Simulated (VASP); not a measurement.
# The cost of calculations on YSi23O48

The system is a supercell of composition YSi23O48 with a charge of +1 per cell. A run at the r²SCAN level (72 atoms, 1×1×1 k mesh) took 15 min in VASP, on one NVIDIA H100 GPU and 4 MPI ranks on an AMD EPYC 7R13 (Zen 3).

Cell: 72 atoms, edges of 10.042, 10.042 and 11.019 Å, angles of 90°, 90° and 120°, 13.36 Å³ per atom. Single points with forces, stress and populations, run with VASP 6.6.1. Settings: a 1×1×1 k mesh; spin-polarised; total moment held.
- PBE (plane waves to 520 eV with PAW (O, Si, Y_sv); also fields on a grid): 2.7 min on one NVIDIA H100 GPU and 1 MPI rank on an AMD EPYC 7R13 (Zen 3); largest force 0.070 eV/Å, net moment 2.00 μB
- r²SCAN (plane waves to 580 eV with PAW (O, Si, Y_sv)): 15 min on one NVIDIA H100 GPU and 4 MPI ranks on an AMD EPYC 7R13 (Zen 3); largest force 0.408 eV/Å, net moment 2.00 μB

No ratio is drawn from the two times, since the runs differ in hardware and settings. The time of r²SCAN includes a first step with PBE, which took 8.0 min. A busy host probably lengthened the run of r²SCAN.

Each step of the r²SCAN run was launched with `mpirun -np 4 vasp_gam > vasp.out`.

Each time is the wall time of a single run on a host shared with other jobs, which makes it rough. Other jobs may have used the GPU too. The 1×1×1 mesh is coarse, and a denser one would cost more. The results hold for the settings shown, and need not be converged.
